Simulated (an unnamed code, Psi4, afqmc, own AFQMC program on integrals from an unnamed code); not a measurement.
# C6H5 at 15 levels of theory: results, times and hardware

C6H5 (SMILES [c]1ccccc1) has 11 atoms, and is taken here as neutral and with spin multiplicity 2. A run at the CCSD(T)/def2-TZVPP level (256 basis functions) took 24 s in the unnamed code, on one NVIDIA H100 GPU and 2 threads of an AMD EPYC 7R13 (Zen 3).

Neighbour distances: C–C 1.37 to 1.39 Å, C–H 1.08 Å. Single points, computed with the unnamed code. Settings: unrestricted.

| Method | Basis | Energy (hartree) | Correlation energy (hartree) | Dipole (D) | Wall time | Hardware | Notes |
| --- | --- | --- | --- | --- | --- | --- | --- |
| LDA | def2-TZVPP (256 functions) | −229.49264 | – | – | 2.9 s | 2 threads, AMD EPYC 7R13 (Zen 3) |  |
| revPBE-D4 | def2-TZVPP (256 functions) | −231.61665 | – | – | 5.5 s | 2 threads, AMD EPYC 7R13 (Zen 3) |  |
| B97M-V | def2-TZVPP (256 functions) | −231.65902 | – | – | 18 s | 2 threads, AMD EPYC 7R13 (Zen 3) |  |
| r²SCAN-D4 | def2-TZVPP (256 functions) | −231.51342 | – | 0.84 | 12 s | 2 threads, AMD EPYC 7R13 (Zen 3) | also forces |
| HF | def2-SVP (109 functions) | −229.89420 | – | – | 11 s | 1 thread, Intel Xeon Platinum 8488C (Sapphire Rapids) |  |
| HSE06-D4 | def2-TZVPP (256 functions) | −231.35681 | – | – | 10 s | 2 threads, AMD EPYC 7R13 (Zen 3) |  |
| PBE0-D4 | def2-TZVPP (256 functions) | −231.37074 | – | – | 8.0 s | 2 threads, AMD EPYC 7R13 (Zen 3) |  |
| r²SCAN0-D4 | def2-TZVPP (256 functions) | −231.48837 | – | – | 17 s | 2 threads, AMD EPYC 7R13 (Zen 3) |  |
| B2PLYP | def2-TZVPP (256 functions) | −231.43545 | – | – | 15 s | 2 threads, AMD EPYC 7R13 (Zen 3) | 6 frozen orbitals |
| MP2 | def2-QZVPP (492 functions) | −231.07569 | −0.92172 | – | 12 s | 1 × NVIDIA H100 + 2 threads, AMD EPYC 7R13 (Zen 3) | 6 frozen orbitals |
| RPA@PBE | def2-TZVPP (256 functions) | −231.54559 | −1.46221 | – | 12 s | 2 threads, AMD EPYC 7R13 (Zen 3) | 6 frozen orbitals |
| CCSD(T) | def2-TZVPP (256 functions) | −231.11846 | −0.97398 | – | 24 s | 1 × NVIDIA H100 + 2 threads, AMD EPYC 7R13 (Zen 3) | 6 frozen orbitals |

No ratio to LDA/def2-TZVPP is drawn for the higher levels, because of different hardware or settings or searches for a lower state. ⟨S²⟩ of the unrestricted determinant reaches 1.33, against 0.75 for a pure spin state.

Another geometry was used too. Neighbour distances: C–C 1.38 to 1.40 Å, C–H 1.09 Å. Single point, run with afqmc (an in-house AFQMC program). Settings: def2-SVP (109 functions); unrestricted; 29 correlated electrons; integrals made beforehand. AFQMC/HF (phaseless, with the HF trial state; statistical error 0.96 millihartree) result: energy −230.71717 hartree.

The geometry is the same as just above. Single points, run with the unnamed code. Settings: def2-TZVP (216 functions); unrestricted. Each one ran with one NVIDIA H100 GPU and 1 thread of an AMD EPYC 7R13 (Zen 3).

| Method | Energy (hartree) | Wall time | Notes |
| --- | --- | --- | --- |
| PBE | −231.33721 | 3.4 s |  |
| r²SCAN | −231.50857 | 5.5 s |  |
| B2PLYP | −231.42923 | 12 s | 6 frozen orbitals |

No ratio to PBE is drawn for r²SCAN or B2PLYP, because of searches for a lower state.

Neighbour distances: C–C 1.37 to 1.39 Å, C–H 1.08 Å. Single points, run with Psi4 1.11. Settings: def2-SVP (109 functions); unrestricted.

| Method | Energy (hartree) | Correlation energy (hartree) | Dipole (D) | Notes |
| --- | --- | --- | --- | --- |
| PBE | −231.08955 | – | 0.86 | also forces |
| r²SCAN | −231.25576 | – | 0.82 |  |
| HF | −229.89420 | – | 0.72 | also forces |
| B2PLYP | −231.13279 | – | – | 6 frozen orbitals; density fitting for correlation |
| MP2 | −230.59755 | −0.70335 | – | 6 frozen orbitals |

No ratio to PBE is drawn for r²SCAN, B2PLYP or MP2, since the runs differ in hardware or settings. ⟨S²⟩ of the unrestricted determinant reaches 1.33, against 0.75 for a pure spin state.

The CCSD(T)/def2-TZVPP run was launched with `dft run in.yaml --threads 2 --pin off --events-out ev --progress --plain --max-ram 32768MiB --backend cuda --devices 0, --max-vram 18GiB`.

Times are wall-clock times, each measured once on a host shared with other jobs, which makes it rough. Other jobs may have used the GPU too. The times of the unnamed code are those of a development build of December 2026. Unless noted, its times include a search for a lower state from other starts. The results hold for the settings shown, and need not be converged.
